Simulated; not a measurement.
# C2H6AlGaO: results and run times by method

C2H6AlGaO has 11 atoms, and is taken here as neutral and with spin multiplicity 1. A run at the CCSD(T)/def2-TZVPP level (267 basis functions) needed 3.7 min, on 4 threads of an Arm Neoverse V2.

Neighbour distances include: Ga–Al 2.50 Å, Ga–O 2.19 Å, Al–C 2.07 Å, C–O 1.24 Å. Single points, computed with an electronic-structure code. Each one ran with 4 threads of an Arm Neoverse V2.

| Method | Basis | Energy (hartree) | Correlation energy (hartree) | HOMO–LUMO gap (eV) | Dipole (D) | Wall time | Notes |
| --- | --- | --- | --- | --- | --- | --- | --- |
| BLYP-D4 | def2-TZVPP (267 functions) | −2322.40301 | – | 1.92 | – | 2.2 s |  |
| revPBE-D4 | def2-TZVPP (267 functions) | −2322.14782 | – | 1.95 | – | 2.2 s |  |
| B97M-V | def2-TZVPP (267 functions) | −2321.92254 | – | 2.34 | – | 12 s |  |
| r²SCAN-D4 | def2-TZVPP (267 functions) | −2322.23989 | – | 2.27 | 3.74 | 6.0 s | also forces |
| HSE06-D4 | def2-TZVPP (267 functions) | −2321.80648 | – | 3.05 | – | 4.0 s |  |
| PBE0-D4 | def2-TZVPP (267 functions) | −2321.82196 | – | 3.82 | – | 3.3 s |  |
| r²SCAN0-D4 | def2-TZVPP (267 functions) | −2322.18693 | – | 4.03 | – | 6.5 s |  |
| PBE-QIDH | def2-TZVPP (267 functions) | −2321.36285 | – | – | – | 6.5 s | 17 frozen orbitals |
| MP2 | def2-QZVPP (510 functions) | −2320.50582 | −1.15916 | – | – | 28 s | 17 frozen orbitals |
| RPA@PBE | def2-TZVPP (267 functions) | −2320.64243 | −1.43308 | – | – | 6.5 s | 17 frozen orbitals |
| CCSD(T) | def2-TZVPP (267 functions) | −2320.23349 | −0.94095 | – | – | 3.7 min | 17 frozen orbitals |

On like hardware and at like settings, PBE-QIDH/def2-TZVPP took about 2.9 times as long as BLYP-D4/def2-TZVPP, RPA@PBE/def2-TZVPP about 2.9 times and CCSD(T)/def2-TZVPP about 99 times. No ratio to BLYP-D4/def2-TZVPP is drawn for r²SCAN-D4/def2-TZVPP or MP2/def2-QZVPP, since the runs differ in settings.

The CCSD(T)/def2-TZVPP run was launched with `dft run in.yaml --threads 4 --pin off --events-out ev --progress --plain --max-ram 10444MiB`.

Each time is the wall time of a single run on a shared host, where other jobs can slow it. The program was a development build of December 2026, and later builds may differ in speed. Unless noted, its times include a search for a lower state from other starts. Results belong to these settings; their convergence is not shown here.
